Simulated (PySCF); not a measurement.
# C6H6FN: results and run times by method

C6H6FN (SMILES C=CCC(C#N)=CF) has 14 atoms, and is taken here as neutral and with spin multiplicity 1. A TDDFT calculation at the PBE0/def2-SVPD level (211 basis functions) needed 30 s in PySCF, on 1 thread of an Arm Neoverse V1. Every run below took under a minute.

Neighbour distances: C–F 1.33 Å, C–N 1.15 Å, C–C 1.32 to 1.51 Å, C–H 1.08 to 1.09 Å. TDDFT calculations with polarisability, computed with PySCF 2.14.0 (with in-house routines). Settings: density fitting. Each one ran with 1 thread of an Arm Neoverse V1.

| Method | Basis | Lowest singlet excitation (eV) | HOMO–LUMO gap (eV) | Wall time | Notes |
| --- | --- | --- | --- | --- | --- |
| KT2 | 6-31G (84 functions) | 4.73 | 4.49 | 15 s | 6 singlets and 5 triplets |
| PBE0 | def2-SVPD (211 functions) | 5.56 | 6.42 | 30 s | 6 singlets and 2 triplets |

No cost ratio is given, since the runs differ in settings.

Each time is the wall time of a single run on a host shared with other jobs, which makes it rough. Results belong to these settings; their convergence is not shown here.
